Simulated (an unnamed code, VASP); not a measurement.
# How long does r²SCAN take for Ge2Cl?

The system is a crystal of composition Ge2Cl. A run at the r²SCAN level (3 atoms, 9×9×9 k mesh) finished in 2.6 min in VASP, with 1 MPI rank on an Intel Xeon Platinum 8481C (Sapphire Rapids).

Starting cell: 3 atoms, space group Fm-3m, edges of 4.396 Å, angles of 60°, 20.03 Å³ per atom. Relaxation of cell and atoms, computed with the unnamed code. Settings: plane waves to 420 eV with PAW; a 6×6×6 k mesh; no spin polarisation; PBE. Result: relaxed volume 24.15 Å³/atom, no gap.

Another cell: 3 atoms, space group Fm-3m, edges of 4.471 Å, angles of 60°, 21.07 Å³ per atom. Single point, computed with VASP 6.6.1. Settings: plane waves to 550 eV with PAW (Cl, Ge_d); a 9×9×9 k mesh; no spin polarisation. r²SCAN took 2.6 min with 1 MPI rank on an Intel Xeon Platinum 8481C (Sapphire Rapids). Result: no gap, pressure 5.9 GPa.

The time of r²SCAN includes a first step with PBE, which took 36 s.

Each step of the r²SCAN run was launched with `mpirun -np 1 vasp_std > vasp.out`.

Each time is the wall time of a single run on a host shared with other jobs, which makes it rough. The results hold for the settings shown, and need not be converged.
